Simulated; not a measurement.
# How long does PBE0 take for SnNH5O?

SnNH5O (SMILES [NH3+][SnH-][OH]) has 8 atoms, and is taken here as neutral and with spin multiplicity 3, which need not be its ground state. A run at the PBE0/def2-TZVPD level (178 basis functions) took 15 s, on 1 thread of an Arm Neoverse V2. Every run below took under a minute.

Neighbour distances include: Sn–O 2.08 Å, Sn–N 2.45 Å, Sn–H 1.82 Å, O–H 0.97 Å. Single point, run with an electronic-structure code. Settings: def2-TZVPD (178 functions); unrestricted; core potential. PBE0 took 15 s on 1 thread of an Arm Neoverse V2. Result: energy −347.11370 hartree.

Another geometry was used too. Neighbour distances include: Sn–O 2.06 Å, Sn–N 2.58 Å, Sn–H 1.91 Å, O–H 0.95 Å. Single point, computed with an electronic-structure code. Settings: def2-SVP (79 functions); unrestricted; no search from other starts; core potential. r²SCAN-D4 took 4.8 s on 1 thread of an Arm Neoverse V2. Result: energy −347.07892 hartree.

The PBE0/def2-TZVPD run was launched with `dft run input.yaml --threads 1 --pin off --max-ram 2610MiB --events-out events.jsonl --progress --plain --runs-dir runs`.

Times are wall-clock times, each measured once on a host shared with other jobs, which makes it rough. The times of the program are those of a development build of December 2026. Unless noted, its times include a search for a lower state from other starts. Results belong to these settings; their convergence is not shown here.
